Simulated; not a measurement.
# Timings for WNH: PBE, CCSDT(Q) and more

WNH has 3 atoms, and is taken here with a charge of +1 and with spin multiplicity 4, which need not be its ground state. A run at the CCSDT(Q)/def2-TZVPP level (101 basis functions) needed 32 s, on one NVIDIA H100 GPU and 2 threads of an AMD EPYC 7R13 (Zen 3). Every run below took under a minute.

Neighbour distances: W–N 1.69 Å, N–H 1.01 Å. Single points, computed with an electronic-structure code. Settings: unrestricted; core potential.

| Method | Basis | Energy (hartree) | Correlation energy (hartree) | Wall time | Hardware | Notes |
| --- | --- | --- | --- | --- | --- | --- |
| PBE | def2-TZVPP (101 functions) | −122.09516 | – | 1.7 s | 1 × NVIDIA H100 + 2 threads, AMD EPYC 7R13 (Zen 3) |  |
| r²SCAN | def2-TZVPP (101 functions) | −122.12754 | – | 1.6 s | 1 × NVIDIA H100 + 2 threads, AMD EPYC 7R13 (Zen 3) | also forces |
| HF | def2-TZVPP (101 functions) | −121.17463 | – | 5.5 s | 1 thread, AMD EPYC 7R13 (Zen 3) |  |
| B3LYP | def2-TZVPP (101 functions) | −122.13479 | – | 1.5 s | 1 × NVIDIA H100 + 2 threads, AMD EPYC 7R13 (Zen 3) |  |
| BHLYP | def2-TZVPP (101 functions) | −121.94840 | – | 3.8 s | 1 × NVIDIA H100 + 2 threads, AMD EPYC 7R13 (Zen 3) |  |
| PBE0 | def2-TZVPP (101 functions) | −122.04274 | – | 1.6 s | 1 × NVIDIA H100 + 2 threads, AMD EPYC 7R13 (Zen 3) | also forces |
| B2PLYP | def2-TZVPP (101 functions) | −121.88303 | – | 4.0 s | 1 × NVIDIA H100 + 2 threads, AMD EPYC 7R13 (Zen 3) | 5 frozen orbitals |
| RPA@PBE | def2-TZVPP (101 functions) | −121.67810 | −0.54680 | 4.2 s | 1 × NVIDIA H100 + 2 threads, AMD EPYC 7R13 (Zen 3) | 5 frozen orbitals |
| CCSD(T) | def2-TZVPP (101 functions) | −121.52051 | −0.34589 | 21 s | 1 × NVIDIA H100 + 2 threads, AMD EPYC 7R13 (Zen 3) | 5 frozen orbitals |
| CCSD(T) | def2-QZVPP (168 functions) | −121.54183 | −0.36363 | 19 s | 1 × NVIDIA H100 + 2 threads, AMD EPYC 7R13 (Zen 3) | 5 frozen orbitals |
| CCSDT(Q) | def2-TZVPP (101 functions) | −121.52516 | −0.35053 | 32 s | 1 × NVIDIA H100 + 2 threads, AMD EPYC 7R13 (Zen 3) | 5 frozen orbitals |

No ratio to PBE/def2-TZVPP is drawn for the higher levels, because of different settings or searches for a lower state. ⟨S²⟩ of the unrestricted determinant reaches 4.37, against 3.75 for a pure spin state. CCSDT(Q)/def2-TZVPP lies 4.65 millihartree below CCSD(T)/def2-TZVPP. The T1 diagnostic reaches 0.079, so coupled cluster is less dependable here than usual.

Another geometry was used too. Neighbour distances: W–N 1.68 Å, N–H 1.03 Å. The geometry need not be a minimum. Single points, computed with an electronic-structure code. Settings: def2-SVP (51 functions); unrestricted; core potential. Hardware for each run: 1 thread of an Intel Xeon 6975P-C (Granite Rapids).

| Method | Energy (hartree) | Correlation energy (hartree) | Wall time | Notes |
| --- | --- | --- | --- | --- |
| PBE | −122.02160 | – | 0.84 s |  |
| MP2 | −121.47009 | −0.37772 | 1.4 s | 1 frozen orbital; also forces |

No ratio is drawn from the two times, since the runs differ in settings. ⟨S²⟩ of the unrestricted determinant reaches 4.33, against 3.75 for a pure spin state.

The CCSDT(Q)/def2-TZVPP run was launched with `dft run in.yaml --threads 2 --pin off --events-out ev --progress --plain --max-ram 23808MiB --backend cuda --devices 0, --max-vram 18GiB`.

Each time is the wall time of a single run on a shared host, where other jobs can slow it. Other jobs may have used the GPU too. The program was a development build of December 2026, and later builds may differ in speed. Unless noted, its times include a search for a lower state from other starts. The results hold for the settings shown, and need not be converged.
